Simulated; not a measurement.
# Timings for CH2LiO: PBE, CCSD(T) and more

CH2LiO has 5 atoms, and is taken here with a charge of +1 and with spin multiplicity 1. A run at the CCSD(T)/def2-TZVPP level (109 basis functions) needed 6.0 s, on 2 threads of an Arm Neoverse V2. Every run below took under ten seconds.

Neighbour distances: Li–O 1.85 Å, Li–C 2.31 Å, O–H 0.96 Å. Single points, run with an electronic-structure code. Settings: def2-TZVPP (109 functions). Each one ran with 2 threads of an Arm Neoverse V2.

| Method | Energy (hartree) | Correlation energy (hartree) | HOMO–LUMO gap (eV) | Wall time | Notes |
| --- | --- | --- | --- | --- | --- |
| PBE-D4 | −121.45493 | – | – | 1.3 s |  |
| r²SCAN-D4 | −121.53959 | – | – | 2.6 s |  |
| B3LYP-D4 | −121.63924 | – | – | 1.1 s |  |
| PBE0-D4 | −121.46797 | – | 2.71 | 1.0 s |  |
| ωB97M-V | −121.58725 | – | – | 7.5 s |  |
| CCSD(T) | −121.41783 | −0.42726 | – | 6.0 s | 2 frozen orbitals |

At the same numerical settings on the same kind of machine, r²SCAN-D4 took about 2.0 times as long as PBE-D4, ωB97M-V about 5.8 times and CCSD(T) about 4.6 times.

The CCSD(T) run was launched with `dft run in.yaml --threads 2 --pin off --events-out ev --progress --plain --max-ram 4352MiB`.

Times are wall-clock times, each measured once on a shared host, where other jobs can slow it. The program was a development build of December 2026, and later builds may differ in speed. Unless noted, its times include a search for a lower state from other starts. Results belong to these settings; their convergence is not shown here.
